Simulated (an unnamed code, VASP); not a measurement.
# The cost of calculations on RbNa2I3

The system is a crystal of composition RbNa2I3. A relaxation of cell and atoms at the r²SCAN+rVV10 level (6 atoms, 4×4×6 k mesh) finished in 2.4 h in VASP, with 1 MPI rank on an Intel Xeon (Emerald Rapids).

Starting cell: 6 atoms, space group Cmmm, edges of 10.063, 10.063 and 4.494 Å, angles of 90°, 90° and 141.1°, 47.58 Å³ per atom. Relaxation of cell and atoms, computed with VASP 6.6.1. Settings: plane waves to 550 eV with PAW (I, Na_pv, Rb_sv); a 4×4×6 k mesh; no spin polarisation. r²SCAN+rVV10 took 2.4 h with 1 MPI rank on an Intel Xeon (Emerald Rapids). Result: relaxed volume 47.29 Å³/atom, gap 2.11 eV.

The time of r²SCAN+rVV10 includes a first relaxation with PBE, which took 28 min.

Starting cell: 12 atoms, space group P1, edges of 10.071, 10.009 and 8.994 Å, angles of 89.6°, 90.9° and 140.9°, 47.68 Å³ per atom. Relaxation of cell and atoms, computed with the unnamed code. Settings: plane waves to 420 eV with PAW; a 4×4×2 k mesh; no spin polarisation; PBEsol. Result: relaxed volume 40.95 Å³/atom, gap 3.21 eV.

Each step of the r²SCAN+rVV10 run was launched with `mpirun -np 1 vasp_std > vasp.out`.

Times are wall-clock times, each measured once on a host shared with other jobs, which makes it rough. Gaps are read on the k mesh, which can miss the band edges. The results hold for the settings shown, and need not be converged.
